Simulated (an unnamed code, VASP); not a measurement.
# Ni16: results and run times by method

The system is an interface cell of composition Ni16. A relaxation of the atoms and part of the cell at the r²SCAN+rVV10 level (16 atoms, 18×18×4 k mesh) finished in 9.7 min in the unnamed code, on 8 threads of an AMD EPYC 9R45 (Zen 5).

Starting cell: 16 atoms, edges of 2.452, 4.247 and 17.006 Å, angles of 90°, 90° and 106.8°. Relaxation of the atoms and part of the cell, computed with the unnamed code. Further output: populations and fields on a grid. Settings: plane waves to 500 eV with PAW (an earlier set); an 18×18×4 k mesh; spin-polarised. r²SCAN+rVV10 took 9.7 min on 8 threads of an AMD EPYC 9R45 (Zen 5). Result: no gap, net moment 11.82 μB.

Another structure of this composition: 16 atoms, edges of 2.488, 4.310 and 17.462 Å, angles of 90°, 90° and 106.8°. Single point with forces, stress and populations, run with VASP 6.6.1. Settings: plane waves to 520 eV with PAW (Ni); a 9×9×3 k mesh; spin-polarised; PBE. Result: no gap, largest force 0.008 eV/Å, net moment 9.84 μB.

The r²SCAN+rVV10 run was launched with `dft run input.yaml --threads 8 --pin off --max-ram 22528MiB --backend cpu --events-out ev --progress --plain --runs-dir out`.

Each time is the wall time of a single run on a host shared with other jobs, which makes it rough. The times of the unnamed code are those of a development build of December 2026. With spin, its times can include a search for a lower state. Some runs may not have reached the lowest state. The results hold for the settings shown, and need not be converged.
